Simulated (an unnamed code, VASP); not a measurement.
# How long does HSE06 take for SiP47?

The system is a slab of composition SiP47. A run at the HSE06 level (48 atoms, 1×1×1 k mesh) needed 14 min in the unnamed code, on 7 threads of an Arm Neoverse V2.

Cell: 48 atoms, edges of 13.141, 13.298 and 18.000 Å, angles of 90°. Single points with forces, populations and analysis of states, run with the unnamed code. Settings: a 1×1×1 k mesh; spin-polarised. Hardware for each run: 7 threads of an Arm Neoverse V2.
- r²SCAN (plane waves to 500 eV with PAW): 2.3 min; gap 0.19 eV, largest force 0.340 eV/Å, net moment 1.00 μB
- HSE06 (plane waves to 420 eV with PAW): 14 min; largest force 0.381 eV/Å

No ratio is drawn from the two times, since the runs differ in settings. At one k point in this cell, the results of HSE06 may be off.

The cell is the same as above. Single point with forces, stress and populations, computed with VASP 6.6.1. Settings: plane waves to 400 eV with PAW (P, Si); a 1×1×1 k mesh; spin-polarised; PBEsol. Result: largest force 0.044 eV/Å.

The HSE06 run was launched with `dft run in.yaml --threads 7 --pin off --max-ram 13300MiB --runs-dir r --events-out ev --progress --plain`.

Times are wall-clock times, each measured once on a host shared with other jobs, which makes it rough. The times of the unnamed code are those of a development build of December 2026. With spin, its times can include a search for a lower state. Gaps lie between the cell's highest filled and lowest empty level on the k mesh. The results hold for the settings shown, and need not be converged.
